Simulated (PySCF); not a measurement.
# C6H10OS at 2 levels of theory: results, times and hardware

C6H10OS (SMILES COC1CCC(=S)C1) has 18 atoms, and is taken here as neutral and with spin multiplicity 1. An NMR calculation at the PBE0/cc-pVDZ level (166 basis functions) finished in 21 s in PySCF, on 1 thread of an AMD EPYC 7B13 (Zen 3). Every run below took under a minute.

Neighbour distances: C–S 1.62 Å, C–O 1.41 Å, C–C 1.49 to 1.54 Å, C–H 1.09 to 1.10 Å. NMR calculations, computed with PySCF 2.14.0 (with in-house routines). Settings: density fitting. Each one ran with 1 thread of an AMD EPYC 7B13 (Zen 3).

| Method | Basis | Mean C shielding (ppm) | Mean H shielding (ppm) | HOMO–LUMO gap (eV) | Wall time | Notes |
| --- | --- | --- | --- | --- | --- | --- |
| revPBE | def2-SVP (166 functions) | 101.9 | 28.67 | 2.13 | 35 s | also field gradients and a triplet excitation |
| PBE0 | cc-pVDZ (166 functions) | 106.2 | 28.60 | 4.29 | 21 s |  |

No cost ratio is given, since the runs differ in settings.

Each time is the wall time of a single run on a host shared with other jobs, which makes it rough. Results belong to these settings; their convergence is not shown here.
